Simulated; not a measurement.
# C2HF3Sn: results and run times by method

C2HF3Sn has 7 atoms, and is taken here as neutral and with spin multiplicity 1. A run at the r²SCAN-D4/def2-SVP level (101 basis functions) took 2.1 s, on 2 threads of an Arm Neoverse V2. Every run below took under ten seconds.

Neighbour distances: Sn–C 2.25 Å, C–F 1.32 to 1.37 Å, C–C 1.33 Å, Sn–H 1.80 Å. Single points, computed with an electronic-structure code. Hardware for each run: 2 threads of an Arm Neoverse V2.

| Method | Basis | Energy (hartree) | HOMO–LUMO gap (eV) | Wall time | Notes |
| --- | --- | --- | --- | --- | --- |
| r²SCAN-D4 | def2-SVP (101 functions) | −590.18104 | 2.57 | 2.1 s | no search from other starts; core potential |
| HF | STO-3G (53 functions) | −6332.70897 | – | 0.44 s |  |

No cost ratio is given, since the runs differ in settings.

The r²SCAN-D4/def2-SVP run was launched with `dft run input.yaml --threads 2 --pin off --max-ram 5220MiB --events-out events.jsonl --progress --plain --runs-dir runs`.

Times are wall-clock times, each measured once on a host shared with other jobs, which makes it rough. The program was a development build of December 2026, and later builds may differ in speed. Unless noted, its times include a search for a lower state from other starts. The results hold for the settings shown, and need not be converged.
